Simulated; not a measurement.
# CHOSe: results and run times by method

CHOSe has 4 atoms, and is taken here with a charge of −1 and with spin multiplicity 1. A run at the CCSD(T)/def2-TZVPPD level (151 basis functions) finished in 15 s, on 2 threads of an Arm Neoverse V2. Every run below took under a minute.

Neighbour distances: Se–O 1.68 Å, C–Se 1.75 Å, C–H 1.11 Å. Single points, computed with an electronic-structure code. Settings: def2-TZVPPD (151 functions). Each one ran with 2 threads of an Arm Neoverse V2.

| Method | Energy (hartree) | Correlation energy (hartree) | HOMO–LUMO gap (eV) | Wall time | Notes |
| --- | --- | --- | --- | --- | --- |
| PBE-D4 | −2514.99757 | – | – | 1.6 s |  |
| r²SCAN-D4 | −2515.40109 | – | – | 3.7 s |  |
| B3LYP-D4 | −2515.51086 | – | – | 2.2 s |  |
| PBE0-D4 | −2515.05518 | – | 4.71 | 2.0 s |  |
| ωB97M-V | −2515.29346 | – | – | 7.5 s |  |
| CCSD(T) | −2513.82730 | −0.73560 | – | 15 s | 11 frozen orbitals |

With matching settings and hardware, r²SCAN-D4 took about 2.2 times as long as PBE-D4, ωB97M-V about 4.6 times and CCSD(T) about 8.8 times.

The CCSD(T) run was launched with `dft run in.yaml --threads 2 --pin off --events-out ev --progress --plain --max-ram 4352MiB`.

Times are wall-clock times, each measured once on a host shared with other jobs, which makes it rough. The times of the program are those of a development build of December 2026. Unless noted, its times include a search for a lower state from other starts. Results belong to these settings; their convergence is not shown here.
